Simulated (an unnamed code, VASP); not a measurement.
# The cost of calculations on C53P

The system is a supercell of composition C53P with a charge of +1 per cell.

Cell: 54 atoms, edges of 7.577 Å, angles of 60°, 5.70 Å³ per atom. Single points with forces, computed with the unnamed code. Settings: a 2×2×2 shifted k mesh; no spin polarisation. Each one ran with one NVIDIA H100 GPU and 4 threads of an AMD EPYC 7R13 (Zen 3).
- PBE (plane waves to 420 eV with PAW (an earlier set); started from an earlier run; also populations and analysis of states): 8.6 s; gap 4.45 eV, largest force 0.024 eV/Å
- r²SCAN (plane waves to 500 eV with PAW (an earlier set)): 7.5 s; gap 4.74 eV, largest force 0.295 eV/Å

No ratio is drawn from the two times, since the runs differ in settings.

The cell is the same as above. Single point with forces and stress, computed with VASP 6.6.1. Settings: plane waves to 520 eV with PAW (C, P); a 1×1×1 shifted k mesh; no spin polarisation; symmetry off; HSE06 (PRECFOCK = Fast) with 1 MPI rank on an Intel Xeon. Result: largest force 0.506 eV/Å.

The forces show that the atoms are well away from equilibrium.

Each step of the HSE06 run was launched with `mpirun -np 1 vasp_std > vasp.out`.

Each time is the wall time of a single run on a host shared with other jobs, which makes it rough. Other jobs may have used the GPU too. The times of the unnamed code are those of a development build of December 2026. Gaps lie between the cell's highest filled and lowest empty level on the k mesh. The 1×1×1 mesh is coarse, and a denser one would cost more. Results belong to these settings; their convergence is not shown here.
